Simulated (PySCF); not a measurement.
# What PBE and CCSD(T) cost for TaHOBr4

TaHOBr4 has 7 atoms, and is taken here as neutral and with spin multiplicity 1. A run at the CCSD(T)/def2-SVP level (179 basis functions) needed 6.8 min in PySCF, on 2 threads of an AMD EPYC 7R43 (Zen 3). Every run below took under ten minutes.

Neighbour distances: Ta–Br 2.45 to 2.50 Å, Ta–O 1.85 Å, O–H 0.96 Å. Single points, run with PySCF 2.14.0. Settings: density fitting; core potential. Each run used 2 threads of an AMD EPYC 7R43 (Zen 3).

| Method | Basis | Energy (hartree) | Correlation energy (hartree) | HOMO–LUMO gap (eV) | Dipole (D) | Wall time | Notes |
| --- | --- | --- | --- | --- | --- | --- | --- |
| PBE-D4 | def2-TZVPP (293 functions) | −10428.23589 | – | 3.23 | 3.31 | 90 s |  |
| SVWN5 | def2-TZVPP (293 functions) | −10415.02336 | – | 3.19 | 3.36 | 72 s |  |
| r²SCAN-D4 | def2-TZVPP (293 functions) | −10429.75978 | – | 3.59 | 3.42 | 96 s |  |
| B3LYP-D4 | def2-TZVPP (293 functions) | −10429.95322 | – | 4.66 | 3.37 | 53 s |  |
| PBE0-D4 | def2-TZVPP (293 functions) | −10428.53787 | – | 5.08 | 3.39 | 55 s |  |
| ωB97M-V | def2-TZVPP (293 functions) | −10429.12639 | – | 9.08 | 3.54 | 3.7 min |  |
| B2PLYP | def2-TZVPP (293 functions) | −10427.97346 | – | – | – | 62 s | 58 frozen orbitals |
| MP2 | def2-TZVPP (293 functions) | −10423.10493 | −1.27544 | – | – | 29 s | 58 frozen orbitals |
| CCSD(T) | def2-SVP (179 functions) | −10421.45063 | −1.01028 | – | – | 6.8 min | 58 frozen orbitals |

At the same numerical settings on the same kind of machine, ωB97M-V/def2-TZVPP took about 2.5 times as long as PBE-D4/def2-TZVPP, B2PLYP/def2-TZVPP about 0.69 times and MP2/def2-TZVPP about 0.32 times. A ratio under one can come from fewer iterations or a quieter host. No ratio to PBE-D4/def2-TZVPP is drawn for CCSD(T)/def2-SVP, since the runs differ in settings.

The CCSD(T)/def2-SVP run was launched with `python input.py`.

Times are wall-clock times, each measured once on a shared host, where other jobs can slow it. The results hold for the settings shown, and need not be converged.
